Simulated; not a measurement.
The cost of calculations on GaSiNH5F3

GaSiNH5F3 (SMILES [NH3+][SiH2][Ga-]([F])([F])[F]) has 11 atoms, and is taken here as neutral and with spin multiplicity 1. A run at the r²SCAN-D4/def2-SVP level (131 basis functions) needed 5.4 s, on 2 threads of an Arm Neoverse N1. Every run below took under ten seconds.

Neighbour distances include: Ga–Si 2.41 Å, Ga–F 1.76 to 1.84 Å, Si–N 1.96 Å, Si–H 1.47 Å. Single points, run with an electronic-structure code. Each run used 2 threads of an Arm Neoverse N1.

Method     Basis                     Energy (hartree)  HOMO–LUMO gap (eV)  Wall time  Notes
r²SCAN-D4  def2-SVP (131 functions)  −2570.98242       5.00                5.4 s      no search from other starts
HF         STO-3G (52 functions)     −2537.24942       –                   0.60 s

No ratio is drawn from the two times, since the runs differ in settings.

The r²SCAN-D4/def2-SVP run was launched with:
    dft run input.yaml --threads 2 --pin off --max-ram 6090MiB --events-out events.jsonl --progress --plain --runs-dir runs

Each time is the wall time of a single run on a shared host, where other jobs can slow it. The times of the program are those of a development build of December 2026. Unless noted, its times include a search for a lower state from other starts. The results hold for the settings shown, and need not be converged.
